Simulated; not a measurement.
# What HF and r²SCAN cost for C3H2P

C3H2P (SMILES [CH-]=C=C=P) has 6 atoms, and is taken here with a charge of −1 and with spin multiplicity 1. A run at the r²SCAN-D4/def2-SVPD level (100 basis functions) took 3.6 s, on 1 thread of an Intel Xeon at 2.5 GHz (Skylake/Cascade Lake). Every run below took under ten seconds.

Neighbour distances: C–P 1.67 Å, C–C 1.23 to 1.36 Å, P–H 1.43 Å, C–H 1.06 Å. Single points, computed with an electronic-structure code. Each run used 1 thread of an Intel Xeon at 2.5 GHz (Skylake/Cascade Lake).
- r²SCAN-D4 (def2-SVPD, 100 functions; no search from other starts): 3.6 s; energy −456.47989 hartree
- HF (STO-3G, 26 functions): 0.35 s; energy −449.92316 hartree

No ratio is drawn from the two times, since the runs differ in settings.

The r²SCAN-D4/def2-SVPD run was launched with `dft run input.yaml --threads 1 --pin off --max-ram 2610MiB --events-out events.jsonl --progress --plain --runs-dir runs`.

Times are wall-clock times, each measured once on a host shared with other jobs, which makes it rough. The program was a development build of December 2026, and later builds may differ in speed. Unless noted, its times include a search for a lower state from other starts. Results belong to these settings; their convergence is not shown here.
